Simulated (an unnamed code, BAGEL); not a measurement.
How long does r²SCAN take for CH7BFN?

CH7BFN (SMILES C[NH2+][BH2-]F) has 11 atoms, and is taken here as neutral and with spin multiplicity 3, which need not be its ground state. A run at the r²SCAN-D4/def2-SVP level (91 basis functions) needed 9.3 s in the unnamed code, on 1 thread of an Intel Xeon at 2.5 GHz (Skylake/Cascade Lake). Every run below took under ten seconds.

Neighbour distances include: B–F 1.39 Å, C–N 1.46 Å, B–N 1.67 Å, N–H 1.02 Å. Single point, computed with the unnamed code. Settings: def2-SVP (91 functions); unrestricted; no search from other starts. r²SCAN-D4 took 9.3 s on 1 thread of an Intel Xeon at 2.5 GHz (Skylake/Cascade Lake). Result: energy −221.25868 hartree.

Neighbour distances include: B–F 1.39 Å, C–N 1.46 Å, B–N 1.67 Å, N–H 1.02 Å. Single point, run with BAGEL 1.2.2. Settings: cc-pVDZ (91 functions); unrestricted; density fitting with qzvpp-jkfit. HF took 4.2 s on 1 thread of an Arm Neoverse V1. Result: energy −220.26022 hartree, dipole 3.78 D.

The r²SCAN-D4/def2-SVP run was launched with:
    dft run input.yaml --threads 1 --pin off --max-ram 2610MiB --events-out events.jsonl --progress --plain --runs-dir runs

Each time is the wall time of a single run on a shared host, where other jobs can slow it. The times of the unnamed code are those of a development build of December 2026. Results belong to these settings; their convergence is not shown here.
